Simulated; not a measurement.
# How long does r²SCAN take for ScPb3?

The system is a crystal of composition ScPb3. A relaxation of cell and atoms at the r²SCAN level (8 atoms, 6×6×6 k mesh) needed 5.2 min, on 1 thread of an Arm Neoverse V2.

Starting cell: 8 atoms, space group P6_3/mmc, edges of 6.575, 6.575 and 6.030 Å, angles of 90°, 90° and 120°, 28.22 Å³ per atom. Relaxations of cell and atoms, computed with an electronic-structure code. Settings: a 6×6×6 k mesh; no spin polarisation.
- PBE (plane waves to 420 eV with PAW; also fields on a grid): 2.7 min on 1 thread of an Arm Neoverse V1; relaxed volume 28.29 Å³/atom, no gap
- r²SCAN (plane waves to 500 eV with PAW): 5.2 min on 1 thread of an Arm Neoverse V2; relaxed volume 27.58 Å³/atom, no gap

No cost ratio is given, since the runs differ in hardware and settings.

The r²SCAN run was launched with `dft run input.yaml --threads 1 --pin off --max-ram 3072MiB --backend cpu --events-out ev --progress --plain --runs-dir out`.

Times are wall-clock times, each measured once on a shared host, where other jobs can slow it. The times of the program are those of a development build of December 2026. Results belong to these settings; their convergence is not shown here.
